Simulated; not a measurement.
What PBE and MP2 cost for Ge3Te7

Ge3Te7 has 10 atoms, and is taken here as neutral and with spin multiplicity 1. A run at the MP2/def2-SVP level (278 basis functions) took 74 s, on 4 threads of an Intel Xeon at 2.5 GHz, building on an earlier run. Every run below took under five minutes.

Neighbour distances: Te–Te 2.75 to 2.84 Å, Ge–Te 2.39 to 2.87 Å, Ge–Ge 2.49 Å. Single points, computed with an electronic-structure code. Settings: no search from other starts.

Method     Basis                     Energy (hartree)  Correlation energy (hartree)  HOMO–LUMO gap (eV)  Wall time  Hardware                          Notes
PBE-D4     def2-SVP (278 functions)  −8105.77683       –                             1.39                21 s       4 threads, Intel Xeon at 2.5 GHz  core potential; started from an earlier run
r²SCAN-D4  def2-SVP (278 functions)  −8107.42984       –                             1.58                28 s       6 threads, Intel Xeon at 2.5 GHz  core potential; started from an earlier run
HF         STO-3G (243 functions)    −51985.59437      –                             7.75                59 s       4 threads, Intel Xeon at 2.5 GHz
PBE0-D4    def2-SVP (278 functions)  −8106.02829       –                             2.77                53 s       4 threads, Intel Xeon at 2.5 GHz  core potential; started from an earlier run
MP2        def2-SVP (278 functions)  −8096.03042       −1.50057                      –                   74 s       4 threads, Intel Xeon at 2.5 GHz  55 frozen orbitals; core potential; started from an earlier run

No ratio to PBE-D4/def2-SVP is drawn for r²SCAN-D4/def2-SVP, PBE0-D4/def2-SVP or MP2/def2-SVP, because of different hardware or a start from an earlier run.

The MP2/def2-SVP run was launched with:
    dft run in.yaml --threads 4 --pin off --events-out ev --progress --plain --max-ram 9574MiB

Each time is the wall time of a single run on a host shared with other jobs, which makes it rough. The times of the program are those of a development build of December 2026. Results belong to these settings; their convergence is not shown here.
